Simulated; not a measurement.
# Timings for SiP: PBE, CCSDT(Q) and more

SiP has 2 atoms, and is taken here with a charge of −1 and with spin multiplicity 3, which need not be its ground state. A run at the CCSDT(Q)/aug-cc-pVTZ level (100 basis functions) took 39 s, on one NVIDIA H100 GPU and 2 threads of an AMD EPYC 7R13 (Zen 3). Every run below took under a minute.

Neighbour distances: Si–P 2.00 Å. Single points, run with an electronic-structure code. Settings: unrestricted.

| Method | Basis | Energy (hartree) | Correlation energy (hartree) | Wall time | Hardware | Notes |
| --- | --- | --- | --- | --- | --- | --- |
| PBE | aug-cc-pVTZ (100 functions) | −630.49749 | – | 9.5 s | 1 × NVIDIA H100 + 2 threads, AMD EPYC 7R13 (Zen 3) |  |
| r²SCAN | aug-cc-pVDZ (54 functions) | −630.72742 | – | 17 s | 1 thread, AMD EPYC 7R13 (Zen 3) | also forces |
| HF | aug-cc-pVTZ (100 functions) | −629.63483 | – | 16 s | 1 thread, AMD EPYC 7R13 (Zen 3) |  |
| B3LYP | aug-cc-pVTZ (100 functions) | −630.83726 | – | 9.5 s | 1 × NVIDIA H100 + 2 threads, AMD EPYC 7R13 (Zen 3) |  |
| HSE06 | aug-cc-pVTZ (100 functions) | −630.53760 | – | 8.0 s | 1 × NVIDIA H100 + 2 threads, AMD EPYC 7R13 (Zen 3) |  |
| ωB97M-V | aug-cc-pVTZ (100 functions) | −630.75819 | – | 11 s | 1 × NVIDIA H100 + 2 threads, AMD EPYC 7R13 (Zen 3) | also forces |
| B2PLYP | aug-cc-pVTZ (100 functions) | −630.55636 | – | 8.5 s | 1 × NVIDIA H100 + 2 threads, AMD EPYC 7R13 (Zen 3) | 10 frozen orbitals |
| RPA@PBE | aug-cc-pVTZ (100 functions) | −630.02645 | −0.41198 | 10 s | 1 × NVIDIA H100 + 2 threads, AMD EPYC 7R13 (Zen 3) | 10 frozen orbitals |
| CCSD(T) | aug-cc-pVDZ (54 functions) | −629.82979 | −0.21475 | 27 s | 1 thread, AMD EPYC 7R13 (Zen 3) | 10 frozen orbitals; also forces |
| CCSDT(Q) | aug-cc-pVTZ (100 functions) | −629.90310 | −0.26825 | 39 s | 1 × NVIDIA H100 + 2 threads, AMD EPYC 7R13 (Zen 3) | 10 frozen orbitals |

No ratio to PBE/aug-cc-pVTZ is drawn for the higher levels, because of different hardware or settings or searches for a lower state. The highest filled level lies above zero in at least one run, where the extra charge is then held only by the finite basis. A busy host probably lengthened several of these runs.

Another geometry was used too. Neighbour distances: Si–P 2.18 Å. Single points, run with an electronic-structure code. Hardware for each run: 1 thread of an Arm Neoverse V1.

| Method | Basis | Energy (hartree) | Wall time | Notes |
| --- | --- | --- | --- | --- |
| PBE | aug-cc-pVDZ (54 functions) | −630.49348 | 14 s | unrestricted |
| SC-NEVPT2(8,6) | 6-31G (26 functions) | −629.63740 | 1.5 s | restricted open-shell; also forces |

No ratio is drawn from the two times, since the runs differ in settings. The highest filled level lies above zero in at least one run, where the extra charge is then held only by the finite basis.

The CCSDT(Q)/aug-cc-pVTZ run was launched with `dft run in.yaml --threads 2 --pin off --events-out ev --progress --plain --max-ram 24576MiB --backend cuda --devices 0, --max-vram 18GiB`.

Each time is the wall time of a single run on a host shared with other jobs, which makes it rough. Other jobs may have used the GPU too. The program was a development build of December 2026, and later builds may differ in speed. Unless noted, its times include a search for a lower state from other starts. The results hold for the settings shown, and need not be converged.
